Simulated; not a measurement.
Timings for Sr3Se3: PBE, RPA@PBE and more

Sr3Se3 has 6 atoms, and is taken here with a charge of −1 and with spin multiplicity 2. A run at the RPA@PBE/def2-TZVPD level (270 basis functions) needed 41 s, on 4 threads of an Arm Neoverse V1, building on an earlier run. Every run below took under five minutes.

Neighbour distances: Sr–Sr 3.91 Å, Sr–Se 2.83 to 3.10 Å. Single points, computed with an electronic-structure code. Settings: unrestricted; no search from other starts. Each run used 4 threads of an Arm Neoverse V1.

Method      Basis                       Energy (hartree)  Correlation energy (hartree)  Wall time  Notes
LDA         def2-TZVPD (270 functions)  −7286.64501       –                             10 s       core potential; started from an earlier run
PBE-D4      def2-TZVPD (270 functions)  −7296.12285       –                             19 s       core potential; started from an earlier run; also forces
r²SCAN-D4   def2-TZVPD (270 functions)  −7297.21622       –                             52 s       core potential; started from an earlier run
HF          STO-3G (120 functions)      −16418.18463      –                             17 s
PBE0-D4     def2-TZVPD (270 functions)  −7296.33424       –                             43 s       core potential; started from an earlier run
r²SCAN0-D4  def2-TZVPD (270 functions)  −7297.13474       –                             60 s       core potential; started from an earlier run
r²SCANh-D4  def2-TZVPD (270 functions)  −7297.18296       –                             54 s       core potential; started from an earlier run
MP2         def2-TZVPD (270 functions)  −7292.31409       −1.31240                      39 s       27 frozen orbitals; core potential; started from an earlier run
RPA@PBE     def2-TZVPD (270 functions)  −7292.87998       −1.96834                      41 s       27 frozen orbitals; core potential; started from an earlier run

No ratio to PBE-D4/def2-TZVPD is drawn for the higher levels, since the runs differ in settings. The highest filled level lies above zero in at least one run, where the extra charge is then held only by the finite basis.

The RPA@PBE/def2-TZVPD run was launched with:
    dft run in.yaml --threads 4 --pin off --events-out ev --progress --plain --max-ram 4787MiB

Each time is the wall time of a single run on a shared host, where other jobs can slow it. The program was a development build of December 2026, and later builds may differ in speed. Results belong to these settings; their convergence is not shown here.
